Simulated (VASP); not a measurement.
# The cost of calculations on K3Cd

The system is a crystal of composition K3Cd. A run at the r²SCAN level (4 atoms, 4×4×4 k mesh) took 7.6 min in VASP, with 1 MPI rank on an AMD EPYC (Zen 4). Every run below took under ten minutes.

Cell: 4 atoms, space group I4/mmm, edges of 6.575 Å, angles of 121.3°, 121.3° and 87.8°, 49.22 Å³ per atom. Single points with forces and stress, computed with VASP 6.6.1. Settings: no spin polarisation.

| Method | Basis | k mesh | Gap (eV) | Pressure (GPa) | Wall time | Hardware |
| --- | --- | --- | --- | --- | --- | --- |
| PBE | PAW (Cd, K_sv), 520 eV | 4×4×4 | none | 0.3 | 42 s | 1 MPI rank, Intel Xeon 6975P-C (Granite Rapids) |
| PBEsol | PAW (Cd, K_sv), 500 eV | 5×5×5 | none | −0.2 | 2.0 min | 1 MPI rank, Intel Xeon |
| r²SCAN | PAW (Cd, K_sv), 550 eV | 4×4×4 | none | 0.0 | 7.6 min | 1 MPI rank, AMD EPYC (Zen 4) |

No ratio to PBE is drawn for r²SCAN, since the runs differ in hardware and settings. The time of r²SCAN includes a first step with PBE, which took 78 s. A busy host probably lengthened the run of PBE.

Each step of the r²SCAN run was launched with `mpirun -np 1 vasp_std > vasp.out`.

Times are wall-clock times, each measured once on a host shared with other jobs, which makes it rough. Results belong to these settings; their convergence is not shown here.
